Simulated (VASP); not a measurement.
# Timings for DyRh: PBE, r²SCAN and more

The system is a crystal of composition DyRh. A run at the r²SCAN level (2 atoms, 7×7×7 k mesh) took 3.5 min in VASP, with 1 MPI rank on an Intel Xeon Platinum 8559C (Emerald Rapids). Every run below took under ten minutes.

Cell: 2 atoms, space group Pm-3m, edges of 3.394 Å, angles of 90°, 19.55 Å³ per atom. Single points, run with VASP 6.6.1.
- PBE (plane waves to 600 eV with PAW (Dy, Rh_pv); 8×8×8 mesh; spin-polarised; also populations): 5.0 min with 1 MPI rank on an Intel Xeon Platinum 8375C (Ice Lake); no gap, pressure 2.5 GPa, net moment 4.86 μB
- PBEsol+U (plane waves to 600 eV with PAW (Dy, Rh_pv); 8×8×8 mesh; U = 6 eV on Dy; no spin polarisation): 1.8 min with 1 MPI rank on an AMD EPYC (Zen 3); no gap, pressure −3.4 GPa
- r²SCAN (plane waves to 800 eV with PAW (Dy, Rh_pv); 7×7×7 mesh; spin-polarised; also populations): 3.5 min with 1 MPI rank on an Intel Xeon Platinum 8559C (Emerald Rapids); no gap, pressure 1.1 GPa, net moment 4.89 μB

No ratio to PBE is drawn for r²SCAN, since the runs differ in hardware and settings. The time of r²SCAN includes a first step with PBE, which took 97 s.

Each step of the r²SCAN run was launched with `mpirun -np 1 vasp_std > vasp.out`.

Each time is the wall time of a single run on a shared host, where other jobs can slow it. Some runs may not have reached the lowest state. The results hold for the settings shown, and need not be converged.
